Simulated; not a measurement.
The cost of calculations on AuSn2

AuSn2 has 3 atoms, and is taken here as neutral and with spin multiplicity 2. A run at the CCSD(T)/def2-SVP level (84 basis functions) took 9.0 s, on 4 threads of an Arm Neoverse V2, building on an earlier run. Every run below took under a minute.

Neighbour distances: Au–Sn 2.75 Å, Sn–Sn 2.84 Å. Single points, computed with an electronic-structure code. Settings: unrestricted; no search from other starts; core potential; started from an earlier run. Each one ran with 4 threads of an Arm Neoverse V2.

Method      Basis                      Energy (hartree)  Correlation energy (hartree)  Wall time  Notes
PBE-D4      def2-TZVP (140 functions)  −564.45929        –                             2.7 s
revPBE-D4   def2-TZVP (140 functions)  −564.60239        –                             2.9 s
r²SCAN-D4   def2-TZVP (140 functions)  −564.62605        –                             8.5 s
PBE0-D4     def2-TZVP (140 functions)  −564.41547        –                             5.5 s
r²SCAN0-D4  def2-TZVP (140 functions)  −564.50279        –                             18 s
r²SCANh-D4  def2-TZVP (140 functions)  −564.57620        –                             11 s
B2PLYP      def2-TZVP (140 functions)  −563.79635        –                             7.5 s      8 frozen orbitals
MP2         def2-TZVP (140 functions)  −562.60038        −1.05480                      3.5 s      8 frozen orbitals
RPA@PBE     def2-TZVP (140 functions)  −562.86217        −1.37086                      6.0 s      8 frozen orbitals
CCSD(T)     def2-SVP (84 functions)    −562.08654        −0.55990                      9.0 s      8 frozen orbitals

No ratio to PBE-D4/def2-TZVP is drawn for the higher levels, because of different settings or a start from an earlier run.

The CCSD(T)/def2-SVP run was launched with:
    dft run in.yaml --threads 4 --pin off --events-out ev --progress --plain --max-ram 3916MiB

Times are wall-clock times, each measured once on a host shared with other jobs, which makes it rough. The program was a development build of December 2026, and later builds may differ in speed. The results hold for the settings shown, and need not be converged.
